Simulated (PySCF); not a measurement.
# The cost of calculations on C5H11

C5H11 (SMILES [CH2-]CCCC) has 16 atoms, and is taken here with a charge of −1 and with spin multiplicity 1. A run at the PBE0-D3(BJ)/ma-def2-TZVP level (241 basis functions) took 14 s in PySCF, on 1 thread of an Arm Neoverse V2. Every run below took under five minutes.

Neighbour distances: C–C 1.51 to 1.55 Å, C–H 1.10 to 1.11 Å. Single points, run with PySCF 2.14.0 (with in-house routines). Settings: ma-def2-TZVP (241 functions); density fitting. Each run used 1 thread of an Arm Neoverse V2.
- OPBE: 40 s; energy −197.07665 hartree, HOMO–LUMO gap 0.33 eV
- M06-L: 60 s; energy −197.12379 hartree, HOMO–LUMO gap 0.50 eV
- PBE0-D3(BJ): 14 s; energy −196.91708 hartree, HOMO–LUMO gap 1.22 eV

At the same numerical settings on the same kind of machine, PBE0-D3(BJ) took about 0.36 times as long as OPBE. A ratio under one can come from fewer iterations or a quieter host. No ratio to OPBE is drawn for M06-L, since the runs differ in settings. The highest filled level lies above zero in at least one run, where the extra charge is then held only by the finite basis.

Times are wall-clock times, each measured once on a host shared with other jobs, which makes it rough. Results belong to these settings; their convergence is not shown here.
